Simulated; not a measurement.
# SnN2H3F at 2 levels of theory: results, times and hardware

SnN2H3F (SMILES [F][SnH-2].[NH+]#[NH+]) has 7 atoms, and is taken here as neutral and with spin multiplicity 1. A run at the r²SCAN-D4/def2-SVP level (83 basis functions) took 0.70 s, on 2 threads of an Intel Xeon 6975P-C (Granite Rapids). Every run below took under ten seconds.

Neighbour distances: Sn–F 2.09 Å, N–N 1.23 Å, Sn–H 2.07 Å, N–H 1.04 Å. No bond of normal length joins SnHF and N2H2, which come within 2.52 Å. Single points, run with an electronic-structure code. Hardware for each run: 2 threads of an Intel Xeon 6975P-C (Granite Rapids).
- r²SCAN-D4 (def2-SVP, 83 functions; no search from other starts; core potential): 0.70 s; energy −425.16461 hartree, HOMO–LUMO gap 1.36 eV
- HF (STO-3G, 45 functions): 0.26 s; energy −6170.31887 hartree

No ratio is drawn from the two times, since the runs differ in settings.

The r²SCAN-D4/def2-SVP run was launched with `dft run input.yaml --threads 2 --pin off --max-ram 4350MiB --events-out events.jsonl --progress --plain --runs-dir runs`.

Times are wall-clock times, each measured once on a host shared with other jobs, which makes it rough. The program was a development build of December 2026, and later builds may differ in speed. Unless noted, its times include a search for a lower state from other starts. The results hold for the settings shown, and need not be converged.
